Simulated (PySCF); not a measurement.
# C4H5S at 5 levels of theory: results, times and hardware

C4H5S (SMILES C1=C[S+]=CC1) has 10 atoms, and is taken here with a charge of +1 and with spin multiplicity 1. A run at the B3LYP-D3(BJ)/def2-TZVP level (191 basis functions) finished in 6.5 s in PySCF, on 1 thread of an Arm Neoverse V2. Every run below took under a minute.

Neighbour distances: C–S 1.64 to 1.76 Å, C–C 1.35 to 1.48 Å, C–H 1.09 to 1.11 Å. Single points, run with PySCF 2.14.0 (with in-house routines). Settings: def2-TZVP (191 functions); density fitting. Hardware for each run: 1 thread of an Arm Neoverse V2.

| Method | Energy (hartree) | HOMO–LUMO gap (eV) | Wall time |
| --- | --- | --- | --- |
| r²SCAN-D3(BJ) | −553.27227 | 3.29 | 23 s |
| HF | −551.69147 | 10.62 | 2.1 s |
| B3LYP-D3(BJ) | −553.42383 | 4.48 | 6.5 s |
| PBE0-D3(BJ) | −553.06973 | 4.91 | 6.6 s |
| ωB97X-D3(BJ) | −553.47629 | 9.31 | 7.8 s |

No ratio to r²SCAN-D3(BJ) is drawn for B3LYP-D3(BJ), PBE0-D3(BJ) or ωB97X-D3(BJ), since the runs differ in settings.

Times are wall-clock times, each measured once on a shared host, where other jobs can slow it. The results hold for the settings shown, and need not be converged.
